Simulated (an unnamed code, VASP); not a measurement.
# Mo14 at 2 levels of theory: results, times and hardware

The system is an interface cell of composition Mo14. A relaxation of the atoms and part of the cell at the r²SCAN level (14 atoms, 8×8×6 k mesh) needed 24 min in the unnamed code, on 4 threads of an Intel Xeon Platinum 8259CL (Cascade Lake).

Starting cell: 14 atoms, edges of 4.456, 5.225 and 11.231 Å, angles of 90°. Relaxation of the atoms and part of the cell, run with the unnamed code. Settings: plane waves to 500 eV with PAW (an earlier set); an 8×8×6 k mesh; no spin polarisation. r²SCAN took 24 min on 4 threads of an Intel Xeon Platinum 8259CL (Cascade Lake). Result: no gap.

Another structure of this composition: 14 atoms, edges of 4.470, 5.241 and 9.976 Å, angles of 90°. Single point with forces and stress, computed with VASP 6.6.1. Settings: plane waves to 400 eV with PAW (Mo_sv); an 8×8×5 k mesh; no spin polarisation; PBE. Result: no gap, largest force 0.024 eV/Å.

The r²SCAN run was launched with `dft run input.yaml --threads 4 --pin off --max-ram 10240MiB --backend cpu --events-out ev --progress --plain --runs-dir out`.

Each time is the wall time of a single run on a shared host, where other jobs can slow it. The unnamed code was a development build of December 2026, and later builds may differ in speed. Results belong to these settings; their convergence is not shown here.
